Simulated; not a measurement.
# The cost of calculations on GaN2H4F

GaN2H4F (SMILES [NH3+][NH+]=[Ga-2][F]) has 8 atoms, and is taken here as neutral and with spin multiplicity 1. A run at the r²SCAN-D4/def2-SVP level (94 basis functions) needed 1.8 s, on 2 threads of an Arm Neoverse V1. Every run below took under ten seconds.

Neighbour distances: Ga–F 2.06 Å, Ga–N 2.17 Å, N–N 1.43 Å, N–H 1.02 to 1.06 Å. Single points, run with an electronic-structure code. Each one ran with 2 threads of an Arm Neoverse V1.
- r²SCAN-D4 (def2-SVP, 94 functions; no search from other starts): 1.8 s; energy −2136.07849 hartree
- HF (STO-3G, 37 functions): 0.66 s; energy −2108.57300 hartree

No cost ratio is given, since the runs differ in settings.

The r²SCAN-D4/def2-SVP run was launched with `dft run input.yaml --threads 2 --pin off --max-ram 4350MiB --events-out events.jsonl --progress --plain --runs-dir runs`.

Times are wall-clock times, each measured once on a shared host, where other jobs can slow it. The program was a development build of December 2026, and later builds may differ in speed. Unless noted, its times include a search for a lower state from other starts. Results belong to these settings; their convergence is not shown here.
